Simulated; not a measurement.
# Timings for CH3CdFS: HF and r²SCAN

CH3CdFS has 7 atoms, and is taken here as neutral and with spin multiplicity 1. A run at the r²SCAN-D4/def2-SVP level (92 basis functions) needed 1.2 s, on 2 threads of an Intel Xeon 6975P-C (Granite Rapids).

Neighbour distances: Cd–F 2.06 Å, C–S 1.75 Å, Cd–H 1.96 Å, C–H 1.09 to 1.17 Å. Single points, run with an electronic-structure code. Hardware for each run: 2 threads of an Intel Xeon 6975P-C (Granite Rapids).

| Method | Basis | Energy (hartree) | Wall time | Notes |
| --- | --- | --- | --- | --- |
| r²SCAN-D4 | def2-SVP (92 functions) | −705.31094 | 1.2 s | no search from other starts; core potential |
| HF | STO-3G (49 functions) | −5941.74200 | 0.28 s |  |

No cost ratio is given, since the runs differ in settings.

The r²SCAN-D4/def2-SVP run was launched with `dft run input.yaml --threads 2 --pin off --max-ram 5220MiB --events-out events.jsonl --progress --plain --runs-dir runs`.

Each time is the wall time of a single run on a shared host, where other jobs can slow it. The program was a development build of December 2026, and later builds may differ in speed. Unless noted, its times include a search for a lower state from other starts. The results hold for the settings shown, and need not be converged.
